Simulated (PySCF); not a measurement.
# What ωB97X and PBE0 cost for GaCl3F

GaCl3F (SMILES [F][Ga-]([Cl])([Cl])[Cl]) has 5 atoms, and is taken here with a charge of −1 and with spin multiplicity 1. An NMR calculation at the PBE0/pcSseg-1 level (130 basis functions) needed 7.0 s in PySCF, on 1 thread of an Intel Xeon 6975P-C (Granite Rapids). Every run below took under ten seconds.

Neighbour distances: Ga–Cl 2.21 Å, Ga–F 1.79 Å. NMR calculation, run with PySCF 2.14.0 (with in-house routines). Settings: pcSseg-1 (130 functions); density fitting. PBE0 took 7.0 s on 1 thread of an Intel Xeon 6975P-C (Granite Rapids). Result: HOMO–LUMO gap 8.31 eV.

The geometry is the same as above. Single point, run with PySCF 2.14.0 (with in-house routines). Settings: ma-def2-SVP (120 functions); density fitting. ωB97X-D3(BJ) took 3.2 s on 1 thread of an Intel Xeon 6975P-C (Granite Rapids). Result: energy −3404.88946 hartree, HOMO–LUMO gap 11.17 eV.

Each time is the wall time of a single run on a host shared with other jobs, which makes it rough. The results hold for the settings shown, and need not be converged.
